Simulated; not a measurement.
# C2H5OSi at 6 levels of theory: results, times and hardware

C2H5OSi has 9 atoms, and is taken here with a charge of +1 and with spin multiplicity 1. A run at the CCSD(T)/def2-TZVPP level (205 basis functions) needed 20 s, on 2 threads of an AMD EPYC 9R45 (Zen 5).

Neighbour distances include: Si–O 1.83 Å, Si–C 1.82 Å, C–O 1.25 Å, Si–H 1.47 Å. Single points, computed with an electronic-structure code. Settings: def2-TZVPP (205 functions). Hardware for each run: 2 threads of an AMD EPYC 9R45 (Zen 5).
- PBE-D4: 0.90 s; energy −443.36191 hartree
- r²SCAN-D4: 1.4 s; energy −443.58094 hartree
- B3LYP-D4: 1.1 s; energy −443.72387 hartree
- PBE0-D4: 1.1 s; energy −443.39562 hartree, HOMO–LUMO gap 6.15 eV
- ωB97M-V: 3.0 s; energy −443.61221 hartree
- CCSD(T) (8 frozen orbitals): 20 s; energy −442.94364 hartree, correlation energy −0.71667 hartree

On like hardware and at like settings, ωB97M-V took about 2.2 times as long as r²SCAN-D4, and CCSD(T) about 14 times.

The CCSD(T) run was launched with `dft run in.yaml --threads 2 --pin off --events-out ev --progress --plain --max-ram 4352MiB`.

Times are wall-clock times, each measured once on a shared host, where other jobs can slow it. The times of the program are those of a development build of December 2026. Unless noted, its times include a search for a lower state from other starts. The results hold for the settings shown, and need not be converged.
